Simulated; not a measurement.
# How long does r²SCAN take for C3H9MgNO?

C3H9MgNO has 15 atoms, and is taken here as neutral and with spin multiplicity 3, which need not be its ground state. A run at the r²SCAN-D4/def2-SVP level (133 basis functions) needed 7.8 s, on 2 threads of an Arm Neoverse V1. Every run below took under ten seconds.

Neighbour distances include: Mg–O 1.80 Å, Mg–N 1.98 Å, C–O 1.29 Å, C–C 1.49 to 1.53 Å. No bond of normal length joins C3H8MgNO and H, which come within 1.33 Å. Single points, run with an electronic-structure code. Settings: unrestricted. Each one ran with 2 threads of an Arm Neoverse V1.

| Method | Basis | Energy (hartree) | Wall time | Notes |
| --- | --- | --- | --- | --- |
| r²SCAN-D4 | def2-SVP (133 functions) | −449.20187 | 7.8 s | no search from other starts |
| HF | STO-3G (43 functions) | −441.94160 | 0.80 s |  |

No cost ratio is given, since the runs differ in settings.

The r²SCAN-D4/def2-SVP run was launched with `dft run input.yaml --threads 2 --pin off --max-ram 6090MiB --events-out events.jsonl --progress --plain --runs-dir runs`.

Times are wall-clock times, each measured once on a host shared with other jobs, which makes it rough. The times of the program are those of a development build of December 2026. Unless noted, its times include a search for a lower state from other starts. The results hold for the settings shown, and need not be converged.
